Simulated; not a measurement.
How long does CCSD(T) take for C2H6CoO2?

C2H6CoO2 has 11 atoms, and is taken here with a charge of +1 and with spin multiplicity 5, which need not be its ground state. A run at the CCSD(T)/def2-SVP level (117 basis functions) took 56 s, on 4 threads of an AMD EPYC 9R14 (Zen 4), building on an earlier run. Every run below took under a minute.

Neighbour distances: Co–O 1.70 Å, C–O 1.37 Å, C–H 1.11 Å. Single points, computed with an electronic-structure code. Settings: unrestricted; no search from other starts. Each run used 4 threads of an AMD EPYC 9R14 (Zen 4).

Method     Basis                      Energy (hartree)  Correlation energy (hartree)  Wall time  Notes
PBE-D4     def2-TZVP (205 functions)  −1612.37043       –                             7.5 s      started from an earlier run
r²SCAN-D4  def2-TZVP (205 functions)  −1612.73259       –                             18 s       started from an earlier run
PBE0-D4    def2-TZVP (205 functions)  −1612.35984       –                             47 s
CCSD(T)    def2-SVP (117 functions)   −1610.73642       −1.04903                      56 s       9 frozen orbitals; started from an earlier run

No ratio to PBE-D4/def2-TZVP is drawn for r²SCAN-D4/def2-TZVP, PBE0-D4/def2-TZVP or CCSD(T)/def2-SVP, because of different settings or a start from an earlier run.

The CCSD(T)/def2-SVP run was launched with:
    dft run in.yaml --threads 4 --pin off --events-out ev --progress --plain --max-ram 8704MiB

Times are wall-clock times, each measured once on a host shared with other jobs, which makes it rough. The times of the program are those of a development build of December 2026. The results hold for the settings shown, and need not be converged.
